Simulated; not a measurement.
# Ca2Mg10O12 at 2 levels of theory: results, times and hardware

The system is a supercell of composition Ca2Mg10O12. A run at the HSE06 level (24 atoms, 1×1×1 shifted k mesh) finished in 4.3 s, on one NVIDIA H100 GPU and 4 threads of an AMD EPYC 7R13 (Zen 3). Every run below took under ten seconds.

Cell: 24 atoms, edges of 5.960, 5.960 and 8.940 Å, angles of 60°, 9.36 Å³ per atom. Single points with forces, populations and analysis of states, computed with an electronic-structure code. Settings: a 1×1×1 shifted k mesh; no spin polarisation; symmetry off.

| Method | Basis | Gap (eV) | Largest force (eV/Å) | Wall time | Hardware |
| --- | --- | --- | --- | --- | --- |
| r²SCAN | PAW, 500 eV | 6.49 | 0.162 | 6.3 s | 4 threads, AMD EPYC 7R13 (Zen 3) |
| HSE06 | PAW, 420 eV | 7.66 | 0.103 | 4.3 s | 1 × NVIDIA H100 + 4 threads, AMD EPYC 7R13 (Zen 3) |

No ratio is drawn from the two times, since the runs differ in hardware and settings.

The HSE06 run was launched with `dft run in.yaml --threads 4 --pin off --max-ram 42750MiB --runs-dir r --events-out ev --progress --plain --backend cuda --devices 0, --max-vram 37GiB`.

Times are wall-clock times, each measured once on a shared host, where other jobs can slow it. Other jobs may have used the GPU too. The program was a development build of December 2026, and later builds may differ in speed. Gaps lie between the cell's highest filled and lowest empty level on the k mesh. The 1×1×1 mesh is coarse, and a denser one would cost more. Results belong to these settings; their convergence is not shown here.
